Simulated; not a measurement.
CHSiZn at 6 levels of theory: results, times and hardware

CHSiZn has 4 atoms, and is taken here as neutral and with spin multiplicity 2. A run at the CCSD(T)/def2-TZVPP level (151 basis functions) took 60 s, on 2 threads of an Arm Neoverse V2.

Neighbour distances: Zn–C 1.94 Å, Si–C 1.66 Å, Si–H 1.49 Å. Single points, computed with an electronic-structure code. Settings: def2-TZVPP (151 functions); unrestricted. Hardware for each run: 2 threads of an Arm Neoverse V2.

Method     Energy (hartree)  Correlation energy (hartree)  Wall time  Notes
PBE-D4     −2106.98106       –                             21 s
r²SCAN-D4  −2107.37451       –                             18 s
B3LYP-D4   −2107.51524       –                             13 s
PBE0-D4    −2107.01656       –                             10 s
ωB97M-V    −2107.29797       –                             50 s
CCSD(T)    −2105.77960       −0.72137                      60 s       15 frozen orbitals

No ratio to PBE-D4 is drawn for the higher levels, because of different settings or searches for a lower state. ⟨S²⟩ of the unrestricted determinant reaches 1.96, against 0.75 for a pure spin state. The T1 diagnostic reaches 0.073, so coupled cluster is less dependable here than usual.

The CCSD(T) run was launched with:
    dft run in.yaml --threads 2 --pin off --events-out ev --progress --plain --max-ram 4352MiB

Each time is the wall time of a single run on a shared host, where other jobs can slow it. The times of the program are those of a development build of December 2026. Unless noted, its times include a search for a lower state from other starts. Results belong to these settings; their convergence is not shown here.
